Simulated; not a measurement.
CFGe at 11 levels of theory: results, times and hardware

CFGe has 3 atoms, and is taken here with a charge of +1 and with spin multiplicity 5, which need not be its ground state. A run at the CCSDT(Q)/cc-pVDZ level (55 basis functions) took 52 s, on 1 thread of an Arm Neoverse V1. Every run below took under a minute.

Neighbour distances: Ge–C 2.00 Å, C–F 1.30 Å. Single points, computed with an electronic-structure code.

Method           Basis                       Energy (hartree)  Correlation energy (hartree)  Wall time  Hardware                                            Notes
PBE              cc-pVDZ (55 functions)      −2213.88846       –                             2.7 s      1 thread, Arm Neoverse V1                           unrestricted
r²SCAN           cc-pVDZ (55 functions)      −2214.27182       –                             8.5 s      1 thread, Arm Neoverse V1                           unrestricted; also forces
HF               cc-pVDZ (55 functions)      −2212.14528       –                             2.2 s      1 thread, Arm Neoverse V1                           unrestricted
B3LYP            cc-pVDZ (55 functions)      −2214.37520       –                             2.3 s      1 thread, Arm Neoverse V1                           unrestricted
HSE06            cc-pVDZ (55 functions)      −2213.93241       –                             2.7 s      1 thread, Arm Neoverse V1                           unrestricted
ωB97X-V          cc-pVDZ (55 functions)      −2214.08363       –                             8.5 s      1 thread, Arm Neoverse V1                           unrestricted
B2PLYP           cc-pVDZ (55 functions)      −2213.81221       –                             6.5 s      1 thread, Arm Neoverse V1                           16 frozen orbitals; unrestricted
RPA@PBE          cc-pVDZ (55 functions)      −2212.61855       −0.52467                      4.5 s      1 thread, Arm Neoverse V1                           16 frozen orbitals; unrestricted
SC-NEVPT2(4,10)  cc-pVDZ (55 functions)      −2212.44894       –                             16 s       1 thread, Arm Neoverse V1                           frozen core; restricted open-shell
CCSD(T)          cc-pVDZ (55 functions)      −2212.50055       −0.35527                      12 s       1 thread, Arm Neoverse V1                           11 frozen orbitals; unrestricted
CCSD(T)          def2-TZVPP (110 functions)  −2212.65619       −0.43269                      12 s       1 × NVIDIA H100 + 2 threads, AMD EPYC 7R13 (Zen 3)  16 frozen orbitals; restricted open-shell
CCSDT(Q)         cc-pVDZ (55 functions)      −2212.48722       −0.34193                      52 s       1 thread, Arm Neoverse V1                           16 frozen orbitals; unrestricted

No ratio to PBE/cc-pVDZ is drawn for the higher levels, because of different hardware or settings or searches for a lower state. The T1 diagnostic reaches 0.055, so coupled cluster is less dependable here than usual.

The CCSDT(Q)/cc-pVDZ run was launched with:
    dft run in.yaml --threads 1 --pin off --events-out ev --progress --plain --max-ram 2393MiB

Times are wall-clock times, each measured once on a host shared with other jobs, which makes it rough. Other jobs may have used the GPU too. The program was a development build of December 2026, and later builds may differ in speed. Unless noted, its times include a search for a lower state from other starts. Results belong to these settings; their convergence is not shown here.
